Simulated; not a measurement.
The cost of calculations on GaB2H5SO

GaB2H5SO (SMILES BO[B](S)[GaH2]) has 10 atoms, and is taken here as neutral and with spin multiplicity 1. A run at the CCSD(T)/def2-TZVPP level (253 basis functions) needed 3.6 min, on 4 threads of an Arm Neoverse V1.

Neighbour distances include: Ga–B 2.12 Å, B–S 1.81 Å, B–O 1.33 to 1.34 Å, Ga–H 1.58 Å. Single points, computed with an electronic-structure code. Each one ran with 4 threads of an Arm Neoverse V1.

Method     Basis                       Energy (hartree)  Correlation energy (hartree)  HOMO–LUMO gap (eV)  Dipole (D)  Wall time  Notes
LDA        def2-TZVPP (253 functions)  −2445.57326       –                             2.94                –           1.6 s
revPBE-D4  def2-TZVPP (253 functions)  −2450.87452       –                             3.10                –           2.4 s
B97M-V     def2-TZVPP (253 functions)  −2450.64058       –                             3.36                –           11 s
r²SCAN-D4  def2-TZVPP (253 functions)  −2450.99758       –                             3.44                0.35        6.0 s      also forces
HSE06-D4   def2-TZVPP (253 functions)  −2450.54895       –                             4.16                –           4.2 s
LC-ωPBE    def2-TZVPP (253 functions)  −2450.65109       –                             9.60                –           3.2 s
PBE0-D4    def2-TZVPP (253 functions)  −2450.56466       –                             4.92                –           3.9 s
B2PLYP     def2-TZVPP (253 functions)  −2450.51274       –                             –                   –           7.0 s      17 frozen orbitals
MP2        def2-QZVPP (480 functions)  −2449.25048       −1.12991                      –                   –           27 s       17 frozen orbitals
RPA@PBE    def2-TZVPP (253 functions)  −2449.37462       −1.39175                      –                   –           6.0 s      17 frozen orbitals
CCSD(T)    def2-TZVPP (253 functions)  −2448.97574       −0.91310                      –                   –           3.6 min    17 frozen orbitals

On like hardware and at like settings, B2PLYP/def2-TZVPP took about 4.5 times as long as LDA/def2-TZVPP, RPA@PBE/def2-TZVPP about 3.9 times and CCSD(T)/def2-TZVPP about 140 times. No ratio to LDA/def2-TZVPP is drawn for r²SCAN-D4/def2-TZVPP or MP2/def2-QZVPP, since the runs differ in settings.

The CCSD(T)/def2-TZVPP run was launched with:
    dft run in.yaml --threads 4 --pin off --events-out ev --progress --plain --max-ram 10444MiB

Each time is the wall time of a single run on a shared host, where other jobs can slow it. The times of the program are those of a development build of December 2026. Unless noted, its times include a search for a lower state from other starts. Results belong to these settings; their convergence is not shown here.
